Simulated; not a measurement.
# What HF and r²SCAN cost for BSi2H4Cl

BSi2H4Cl (SMILES Cl[SiH]1[BH2-][SiH+]1) has 8 atoms, and is taken here as neutral and with spin multiplicity 1. A run at the r²SCAN-D4/def2-SVP level (88 basis functions) took 1.4 s, on 1 thread of an Intel Xeon 6975P-C (Granite Rapids).

Neighbour distances include: Si–Cl 2.09 Å, Si–Si 2.31 Å, B–Si 1.96 to 2.08 Å, Si–H 1.48 Å. Single points, run with an electronic-structure code. Hardware for each run: 1 thread of an Intel Xeon 6975P-C (Granite Rapids).
- r²SCAN-D4 (def2-SVP, 88 functions; no search from other starts): 1.4 s; energy −1065.92435 hartree, HOMO–LUMO gap 1.39 eV
- HF (STO-3G, 36 functions): 0.22 s; energy −1052.40994 hartree

No cost ratio is given, since the runs differ in settings.

The r²SCAN-D4/def2-SVP run was launched with `dft run input.yaml --threads 1 --pin off --max-ram 2610MiB --events-out events.jsonl --progress --plain --runs-dir runs`.

Each time is the wall time of a single run on a shared host, where other jobs can slow it. The times of the program are those of a development build of December 2026. Unless noted, its times include a search for a lower state from other starts. Results belong to these settings; their convergence is not shown here.
